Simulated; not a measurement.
# CH2AlKSi at 2 levels of theory: results, times and hardware

CH2AlKSi has 6 atoms, and is taken here as neutral and with spin multiplicity 1. A run at the r²SCAN-D4/def2-SVP level (84 basis functions) took 1.0 s, on 2 threads of an Intel Xeon Platinum 8581C (Emerald Rapids). Every run below took under ten seconds.

Neighbour distances include: K–Si 3.11 Å, K–Al 3.05 Å, K–C 3.00 Å, Si–C 1.77 Å. Single points, run with an electronic-structure code. Hardware for each run: 2 threads of an Intel Xeon Platinum 8581C (Emerald Rapids).

| Method | Basis | Energy (hartree) | Wall time | Notes |
| --- | --- | --- | --- | --- |
| r²SCAN-D4 | def2-SVP (84 functions) | −1170.61863 | 1.0 s | no search from other starts |
| HF | STO-3G (38 functions) | −1156.01846 | 0.12 s |  |

No ratio is drawn from the two times, since the runs differ in settings.

The r²SCAN-D4/def2-SVP run was launched with `dft run input.yaml --threads 2 --pin off --max-ram 4350MiB --events-out events.jsonl --progress --plain --runs-dir runs`.

Each time is the wall time of a single run on a host shared with other jobs, which makes it rough. The times of the program are those of a development build of December 2026. Unless noted, its times include a search for a lower state from other starts. The results hold for the settings shown, and need not be converged.
